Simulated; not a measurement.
# What PBE and CCSD(T) cost for VH3O4

VH3O4 has 8 atoms, and is taken here as neutral and with spin multiplicity 1. A run at the CCSD(T)/def2-TZVP level (187 basis functions) finished in 1.8 min, on 4 threads of an Arm Neoverse V2, building on an earlier run.

Neighbour distances: V–O 1.74 to 1.78 Å, O–O 1.40 to 1.41 Å, V–H 1.60 to 1.62 Å, O–H 0.97 Å. Single points, run with an electronic-structure code. Settings: def2-TZVP (187 functions); no search from other starts; started from an earlier run. Hardware for each run: 4 threads of an Arm Neoverse V2.

| Method | Energy (hartree) | Correlation energy (hartree) | HOMO–LUMO gap (eV) | Dipole (D) | Wall time | Notes |
| --- | --- | --- | --- | --- | --- | --- |
| PBE-D4 | −1246.19786 | – | 2.31 | 3.66 | 2.0 s | also forces |
| B97M-V | −1246.35883 | – | 2.63 | – | 6.5 s |  |
| r²SCAN-D4 | −1246.52687 | – | 2.55 | – | 3.5 s |  |
| PBE0-D4 | −1246.13007 | – | 4.63 | – | 2.4 s |  |
| ωB97M-V | −1246.49238 | – | 9.36 | – | 8.0 s |  |
| CCSD(T) | −1245.43091 | −1.56651 | – | – | 1.8 min | 9 frozen orbitals |

No ratio to PBE-D4 is drawn for the higher levels, since the runs differ in settings. The T1 diagnostic reaches 0.048, so coupled cluster is less dependable here than usual.

The CCSD(T) run was launched with `dft run in.yaml --threads 4 --pin off --events-out ev --progress --plain --max-ram 3916MiB`.

Each time is the wall time of a single run on a host shared with other jobs, which makes it rough. The times of the program are those of a development build of December 2026. Results belong to these settings; their convergence is not shown here.
